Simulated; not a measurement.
What PBE and CCSD(T) cost for SiH3O2

SiH3O2 has 6 atoms, and is taken here as neutral and with spin multiplicity 2. A run at the CCSD(T)/def2-TZVPP level (146 basis functions) finished in 42 s, on 2 threads of an Intel Xeon Platinum 8375C (Ice Lake).

Neighbour distances: Si–O 1.69 Å, O–H 0.96 to 0.97 Å. No bond of normal length joins H2O and SiHO, which come within 2.23 Å. Single points, run with an electronic-structure code. Settings: def2-TZVPP (146 functions); unrestricted. Each run used 2 threads of an Intel Xeon Platinum 8375C (Ice Lake).

Method     Energy (hartree)  Correlation energy (hartree)  Wall time  Notes
PBE-D4     −441.49686        –                             2.7 s
r²SCAN-D4  −441.69711        –                             4.8 s
B3LYP-D4   −441.82891        –                             2.9 s
PBE0-D4    −441.51875        –                             3.1 s
ωB97M-V    −441.73264        –                             12 s
CCSD(T)    −441.09772        −0.62928                      42 s       7 frozen orbitals

No ratio to PBE-D4 is drawn for the higher levels, because of different settings or searches for a lower state.

The CCSD(T) run was launched with:
    dft run in.yaml --threads 2 --pin off --events-out ev --progress --plain --max-ram 4352MiB

Times are wall-clock times, each measured once on a shared host, where other jobs can slow it. The program was a development build of December 2026, and later builds may differ in speed. Unless noted, its times include a search for a lower state from other starts. The results hold for the settings shown, and need not be converged.
